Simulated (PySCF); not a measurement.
# C5H9F at 3 levels of theory: results, times and hardware

C5H9F (SMILES CC(C)=CCF) has 15 atoms, and is taken here as neutral and with spin multiplicity 1. An NMR calculation at the B3LYP/pcSseg-1 level (147 basis functions) finished in 15 s in PySCF, on 1 thread of an Arm Neoverse V1. Every run below took under a minute.

Neighbour distances: C–F 1.37 Å, C–C 1.33 to 1.50 Å, C–H 1.08 to 1.10 Å. NMR calculations, computed with PySCF 2.14.0 (with in-house routines). Settings: density fitting. Hardware for each run: 1 thread of an Arm Neoverse V1.

| Method | Basis | Mean C shielding (ppm) | Mean H shielding (ppm) | HOMO–LUMO gap (eV) | Wall time | Notes |
| --- | --- | --- | --- | --- | --- | --- |
| PW91 | IGLO-II (186 functions) | 102.3 | 29.05 | 5.23 | 26 s |  |
| B3LYP | pcSseg-1 (147 functions) | 100.0 | 28.83 | 6.97 | 15 s | also field gradients |
| PBE0 | pcSseg-1 (147 functions) | 105.9 | 28.72 | 7.41 | 15 s | also field gradients |

No ratio to PW91/IGLO-II is drawn for B3LYP/pcSseg-1 or PBE0/pcSseg-1, since the runs differ in settings.

Times are wall-clock times, each measured once on a shared host, where other jobs can slow it. Results belong to these settings; their convergence is not shown here.
